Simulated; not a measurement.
How long does CCSD(T) take for C3H2FNS?

C3H2FNS (SMILES Fc1nccs1) has 8 atoms, and is taken here as neutral and with spin multiplicity 1. A run at the CCSD(T)/def2-SVP level (98 basis functions) needed 6.3 s, on 2 threads of an Intel Xeon at 2.7 GHz. Every run below took under ten seconds.

Neighbour distances include: C–S 1.73 to 1.75 Å, C–F 1.32 Å, C–N 1.29 to 1.37 Å, C–C 1.37 Å. Single points, run with an electronic-structure code. Each one ran with 2 threads of an Intel Xeon at 2.7 GHz.

Method   Basis                       Energy (hartree)  Correlation energy (hartree)  Wall time  Notes
MP2      def2-TZVPP (225 functions)  −667.36000        −1.08348                      5.7 s      10 frozen orbitals
CCSD(T)  def2-SVP (98 functions)     −666.73583        −0.92057                      6.3 s      10 frozen orbitals

No cost ratio is given, since the runs differ in settings.

Another geometry was used too. Neighbour distances include: C–S 1.72 to 1.75 Å, C–F 1.31 Å, C–N 1.28 to 1.36 Å, C–C 1.36 Å. Single point, computed with an electronic-structure code. Settings: def2-SVP (98 functions); no search from other starts. r²SCAN-D4 took 1.4 s on 2 threads of an Intel Xeon at 2.7 GHz. Result: energy −667.79787 hartree.

The CCSD(T)/def2-SVP run was launched with:
    dft run input.yaml --threads 2 --pin off --max-ram 4350MiB --events-out events.jsonl --progress --plain --runs-dir runs

Each time is the wall time of a single run on a host shared with other jobs, which makes it rough. The program was a development build of December 2026, and later builds may differ in speed. Unless noted, its times include a search for a lower state from other starts. The results hold for the settings shown, and need not be converged.
